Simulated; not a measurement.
# What HF and r²SCAN cost for InBGeH3Cl

InBGeH3Cl has 7 atoms, and is taken here as neutral and with spin multiplicity 1. A run at the r²SCAN-D4/def2-SVP level (105 basis functions) finished in 2.3 s, on 2 threads of an Arm Neoverse V1. Every run below took under ten seconds.

Neighbour distances include: In–Ge 2.94 Å, In–Cl 2.57 Å, Ge–Cl 2.45 Å, B–Ge 2.05 Å. Single points, computed with an electronic-structure code. Each one ran with 2 threads of an Arm Neoverse V1.

| Method | Basis | Energy (hartree) | Wall time | Notes |
| --- | --- | --- | --- | --- |
| r²SCAN-D4 | def2-SVP (105 functions) | −2753.60182 | 2.3 s | no search from other starts; core potential |
| HF | STO-3G (62 functions) | −8215.30370 | 0.64 s |  |

No ratio is drawn from the two times, since the runs differ in settings.

The r²SCAN-D4/def2-SVP run was launched with `dft run input.yaml --threads 2 --pin off --max-ram 4350MiB --events-out events.jsonl --progress --plain --runs-dir runs`.

Times are wall-clock times, each measured once on a host shared with other jobs, which makes it rough. The program was a development build of December 2026, and later builds may differ in speed. Unless noted, its times include a search for a lower state from other starts. Results belong to these settings; their convergence is not shown here.
